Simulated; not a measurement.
C8H10 at 4 levels of theory: results, times and hardware

C8H10 (SMILES C=CC1=CC=CCC1) has 18 atoms, and is taken here as neutral and with spin multiplicity 1. A run at the CCSD(T)/def2-SVP level (162 basis functions) finished in 2.7 min, on 2 threads of an Intel Xeon at 2.5 GHz (Skylake/Cascade Lake).

Neighbour distances: C–C 1.35 to 1.53 Å, C–H 1.09 to 1.11 Å. Single points, run with an electronic-structure code. Each one ran with 2 threads of an Intel Xeon at 2.5 GHz (Skylake/Cascade Lake).

Method   Basis                       Energy (hartree)  Correlation energy (hartree)  HOMO–LUMO gap (eV)  Dipole (D)  Wall time  Notes
PBE0     def2-SVPD (240 functions)   −310.23774        –                             4.40                0.54        29 s       also forces
MP2      def2-TZVPP (388 functions)  −310.12408        −1.29663                      –                   –           66 s       8 frozen orbitals
CCSD(T)  def2-SVP (162 functions)    −309.68274        −1.18904                      –                   –           2.7 min    8 frozen orbitals

No ratio to PBE0/def2-SVPD is drawn for MP2/def2-TZVPP or CCSD(T)/def2-SVP, since the runs differ in settings.

Another geometry was used too. Neighbour distances: C–C 1.33 to 1.53 Å, C–H 1.08 to 1.10 Å. Single point, run with an electronic-structure code. Settings: def2-SVP (162 functions); no search from other starts. r²SCAN-D4 took 7.2 s on 2 threads of an Intel Xeon at 2.5 GHz (Skylake/Cascade Lake). Result: energy −310.40680 hartree, HOMO–LUMO gap 3.08 eV.

The CCSD(T)/def2-SVP run was launched with:
    dft run input.yaml --threads 2 --pin off --max-ram 5220MiB --events-out events.jsonl --progress --plain --runs-dir runs

Each time is the wall time of a single run on a host shared with other jobs, which makes it rough. The times of the program are those of a development build of December 2026. Unless noted, its times include a search for a lower state from other starts. Results belong to these settings; their convergence is not shown here.
